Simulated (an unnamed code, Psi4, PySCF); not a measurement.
# MgHF at 19 levels of theory: results, times and hardware

MgHF has 3 atoms, and is taken here with a charge of +1 and with spin multiplicity 2.

Neighbour distances: Mg–F 1.76 Å, Mg–H 1.69 Å. Single points, computed with the unnamed code. Settings: STO-3G (15 functions); unrestricted. Hardware for each run: 1 thread of an AMD EPYC 9R14 (Zen 4).

| Method | Energy (hartree) | Correlation energy (hartree) | Wall time | Notes |
| --- | --- | --- | --- | --- |
| PBE | −296.07419 | – | 13 s |  |
| SVWN5 | −294.66434 | – | 5.7 s |  |
| r²SCAN | −296.24800 | – | 36 s |  |
| HF | −295.53087 | – | 0.20 s |  |
| B3LYP | −296.29631 | – | 11 s |  |
| HSE06 | −296.10276 | – | 13 s |  |
| PBE0 | −296.11029 | – | 13 s |  |
| B2PLYP | −296.06935 | – | 19 s | 2 frozen orbitals |
| MP2 | −295.56805 | −0.03718 | 0.28 s | 2 frozen orbitals |
| RPA@PBE | −295.67584 | −0.22470 | 16 s | 2 frozen orbitals |
| CCSD(T) | −295.57935 | −0.04848 | 0.46 s | 2 frozen orbitals |
| CCSDT | −295.57933 | −0.04845 | 1.9 s | 2 frozen orbitals |
| CCSDT(Q) | −295.57933 | −0.04846 | 3.9 s | 2 frozen orbitals |
| CCSDTQ | −295.57934 | −0.04846 | 65 s | 2 frozen orbitals |
| full CI | −295.57933 | – | 3.0 s | 2 frozen orbitals |

No ratio to PBE is drawn for the higher levels, because of different settings or searches for a lower state.

The geometry is the same as above. Single points, run with Psi4 1.11. Settings: def2-TZVPPD (92 functions); unrestricted.

| Method | Energy (hartree) | Correlation energy (hartree) | Hardware | Notes |
| --- | --- | --- | --- | --- |
| PBE | −299.99629 | – | 1 thread, AMD EPYC 7R43 (Zen 3) | also forces |
| r²SCAN | −300.14956 | – | 1 thread, AMD EPYC 7R43 (Zen 3) |  |
| ωB97X-V | −300.13675 | – | 1 thread, Intel Xeon Platinum 8259CL (Cascade Lake) |  |
| DSD-PBEP86 | −299.90403 | – | 1 thread, Intel Xeon Platinum 8259CL (Cascade Lake) | 2 frozen orbitals; density fitting for correlation |
| MP3 | −299.79261 | −0.43823 | 1 thread, Intel Xeon Platinum 8259CL (Cascade Lake) | 2 frozen orbitals |

No ratio to PBE is drawn for the higher levels, since the runs differ in hardware or settings.

The geometry is the same as above. Single points, run with PySCF 2.14.0. Settings: unrestricted.

| Method | Basis | Energy (hartree) | Correlation energy (hartree) | Hardware | Notes |
| --- | --- | --- | --- | --- | --- |
| PBE0 | STO-3G (15 functions) | −296.11029 | – | 1 thread, AMD EPYC 9R45 (Zen 5) |  |
| B2PLYP | STO-3G (15 functions) | −296.06784 | – | 1 thread, AMD EPYC 9R45 (Zen 5) | 2 frozen orbitals |
| MP2 | 6-31G* (34 functions) | −299.48601 | −0.19870 | 1 thread, Arm Neoverse V2 | 2 frozen orbitals |
| CISD | STO-3G (15 functions) | −295.57773 | −0.04685 | 1 thread, AMD EPYC 9R45 (Zen 5) | 2 frozen orbitals |
| CCSD(T) | STO-3G (15 functions) | −295.57935 | −0.04848 | 1 thread, AMD EPYC 9R45 (Zen 5) | 2 frozen orbitals |
| CCSDT | STO-3G (15 functions) | −295.57933 | −0.04845 | 1 thread, AMD EPYC 9R45 (Zen 5) | 2 frozen orbitals |

No ratio to PBE0/STO-3G is drawn for the higher levels, because of different hardware or settings or a very short run.

The MP3/def2-TZVPPD run was launched with `python fhmg_ase.py`.

Times are wall-clock times, each measured once on a shared host, where other jobs can slow it. The times of the unnamed code are those of a development build of December 2026. Unless noted, its times include a search for a lower state from other starts. Results belong to these settings; their convergence is not shown here.
